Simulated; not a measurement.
Timings for Re2O2: PBE, CCSD(T) and more

Re2O2 has 4 atoms, and is taken here with a charge of +1 and with spin multiplicity 4, which need not be its ground state. A run at the CCSD(T)/def2-TZVP level (142 basis functions) needed 3.3 min, on 4 threads of an Arm Neoverse V2, building on an earlier run. Every run below took under five minutes.

Neighbour distances: Re–Re 2.36 Å, Re–O 1.66 Å. Single points, run with an electronic-structure code. Settings: def2-TZVP (142 functions); unrestricted; no search from other starts; core potential; started from an earlier run. Each run used 4 threads of an Arm Neoverse V2.

Method        Energy (hartree)  Correlation energy (hartree)  Wall time  Notes
PBE-D4        −306.73934        –                             2.1 s
r²SCAN-D4     −306.78570        –                             11 s
HF            −304.47211        –                             3.4 s
BHLYP-D4      −306.35278        –                             9.0 s
CAM-B3LYP-D4  −306.57023        –                             7.5 s
PBE0-D4       −306.56963        –                             6.0 s
RPA@PBE       −306.15145        −1.82443                      3.7 s      2 frozen orbitals
CCSD(T)       −305.73881        −1.26669                      3.3 min    2 frozen orbitals

No ratio to PBE-D4 is drawn for the higher levels, because of different settings or a start from an earlier run. ⟨S²⟩ of the unrestricted determinant reaches 5.33, against 3.75 for a pure spin state. The T1 diagnostic reaches 0.080, so coupled cluster is less dependable here than usual.

The CCSD(T) run was launched with:
    dft run in.yaml --threads 4 --pin off --events-out ev --progress --plain --max-ram 3916MiB

Each time is the wall time of a single run on a host shared with other jobs, which makes it rough. The program was a development build of December 2026, and later builds may differ in speed. The results hold for the settings shown, and need not be converged.
